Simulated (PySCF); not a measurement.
# The cost of calculations on C5H13N

C5H13N (SMILES CCC(C)CN) has 19 atoms, and is taken here as neutral and with spin multiplicity 1. A TDDFT calculation at the PBE0/def2-SVPD level (224 basis functions) took 27 s in PySCF, on 1 thread of an Arm Neoverse V2. Every run below took under a minute.

Neighbour distances: C–N 1.46 Å, C–C 1.52 to 1.53 Å, N–H 1.01 to 1.02 Å, C–H 1.09 to 1.10 Å. TDDFT calculation with polarisability, computed with PySCF 2.14.0 (with in-house routines). Settings: def2-SVPD (224 functions); density fitting. PBE0 (6 singlets and 2 triplets) took 27 s on 1 thread of an Arm Neoverse V2. Result: lowest singlet excitation 6.23 eV, HOMO–LUMO gap 7.60 eV.

Another geometry was used too. Neighbour distances: C–N 1.45 Å, C–C 1.52 to 1.53 Å, N–H 1.01 to 1.02 Å, C–H 1.09 to 1.10 Å. NMR calculation, computed with PySCF 2.14.0 (with in-house routines). Settings: pcSseg-1 (167 functions); density fitting. KT3 took 24 s on 1 thread of an Intel Xeon Platinum 8581C (Emerald Rapids). Result: mean C shielding 151.1 ppm, mean H shielding 30.46 ppm, HOMO–LUMO gap 5.82 eV.

Each time is the wall time of a single run on a shared host, where other jobs can slow it. The results hold for the settings shown, and need not be converged.
